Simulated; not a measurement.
# How long does CCSD(T) take for C5H7ClF?

C5H7ClF (SMILES C[CH+]C=CC(F)Cl) has 14 atoms, and is taken here with a charge of +1 and with spin multiplicity 1. A run at the CCSD(T)/def2-SVP level (137 basis functions) took 30 s, on 4 threads of an Arm Neoverse V1. Every run below took under a minute.

Neighbour distances: C–Cl 1.82 Å, C–F 1.35 Å, C–C 1.40 to 1.49 Å, C–H 1.10 to 1.12 Å. Single points, computed with an electronic-structure code. Hardware for each run: 4 threads of an Arm Neoverse V1.
- MP2 (def2-TZVPP, 326 functions; 11 frozen orbitals): 12 s; energy −753.39418 hartree, correlation energy −1.22601 hartree
- CCSD(T) (def2-SVP, 137 functions; 11 frozen orbitals): 30 s; energy −752.73800 hartree, correlation energy −1.06904 hartree

No ratio is drawn from the two times, since the runs differ in settings.

Another geometry was used too. Neighbour distances: C–Cl 1.84 Å, C–F 1.33 Å, C–C 1.38 to 1.47 Å, C–H 1.08 to 1.10 Å. Single point, run with an electronic-structure code. Settings: def2-SVP (137 functions); no search from other starts. r²SCAN-D4 took 2.1 s on 4 threads of an Arm Neoverse V1. Result: energy −753.89282 hartree.

The CCSD(T)/def2-SVP run was launched with `dft run input.yaml --threads 4 --pin off --max-ram 7830MiB --events-out events.jsonl --progress --plain --runs-dir runs`.

Times are wall-clock times, each measured once on a host shared with other jobs, which makes it rough. The program was a development build of December 2026, and later builds may differ in speed. Unless noted, its times include a search for a lower state from other starts. The results hold for the settings shown, and need not be converged.
